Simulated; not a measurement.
# How long does B3LYP take for C5H11Cl?

C5H11Cl has 17 atoms, and is taken here with a charge of +1 and with spin multiplicity 2. A run at the B3LYP/6-31G* level (116 basis functions) finished in 2.2 min, on 1 thread of an Arm Neoverse V1. Every run below took under five minutes.

Neighbour distances: C–Cl 1.82 Å, C–C 1.52 to 1.53 Å, C–H 1.09 to 1.10 Å. Single points, computed with an electronic-structure code. Settings: unrestricted. Each one ran with 1 thread of an Arm Neoverse V1.

| Method | Basis | Energy (hartree) | Wall time |
| --- | --- | --- | --- |
| HF | 3-21G (80 functions) | −651.61898 | 14 s |
| B3LYP | 6-31G* (116 functions) | −656.99159 | 2.2 min |

No cost ratio is given, since the runs differ in settings.

The B3LYP/6-31G* run was launched with `dft run input.yaml --threads 1 --pin off --max-ram 3480MiB --events-out events.jsonl --progress --plain --runs-dir runs`.

Times are wall-clock times, each measured once on a host shared with other jobs, which makes it rough. The program was a development build of December 2026, and later builds may differ in speed. Unless noted, its times include a search for a lower state from other starts. The results hold for the settings shown, and need not be converged.
